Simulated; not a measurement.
# Timings for C2H7FOSi3: r²SCAN, CCSD(T) and more

C2H7FOSi3 (SMILES C#C[SiH2]O[SiH2][SiH2]F) has 14 atoms, and is taken here as neutral and with spin multiplicity 1. A run at the CCSD(T)/def2-SVP level (145 basis functions) finished in 23 s, on 4 threads of an Arm Neoverse V1. Every run below took under a minute.

Neighbour distances include: Si–Si 2.36 Å, Si–F 1.64 Å, Si–O 1.65 to 1.67 Å, Si–C 1.84 Å. Single points, run with an electronic-structure code. Hardware for each run: 4 threads of an Arm Neoverse V1.
- PBE0 (def2-SVPD, 214 functions; also forces): 6.6 s; energy −1122.93875 hartree, HOMO–LUMO gap 6.82 eV, dipole 2.09 D
- MP2 (def2-TZVPP, 348 functions; 19 frozen orbitals): 10 s; energy −1122.30043 hartree, correlation energy −1.14437 hartree
- CCSD(T) (def2-SVP, 145 functions; 19 frozen orbitals): 23 s; energy −1121.51482 hartree, correlation energy −0.99393 hartree

No ratio to PBE0/def2-SVPD is drawn for MP2/def2-TZVPP or CCSD(T)/def2-SVP, since the runs differ in settings.

Another geometry was used too. Neighbour distances include: Si–Si 2.29 Å, Si–F 1.62 Å, Si–O 1.62 to 1.63 Å, Si–C 1.85 Å. Single point, computed with an electronic-structure code. Settings: def2-SVP (145 functions); no search from other starts. r²SCAN-D4 took 1.9 s on 4 threads of an Arm Neoverse V1. Result: energy −1123.33953 hartree.

The CCSD(T)/def2-SVP run was launched with `dft run input.yaml --threads 4 --pin off --max-ram 7830MiB --events-out events.jsonl --progress --plain --runs-dir runs`.

Each time is the wall time of a single run on a host shared with other jobs, which makes it rough. The program was a development build of December 2026, and later builds may differ in speed. Unless noted, its times include a search for a lower state from other starts. The results hold for the settings shown, and need not be converged.
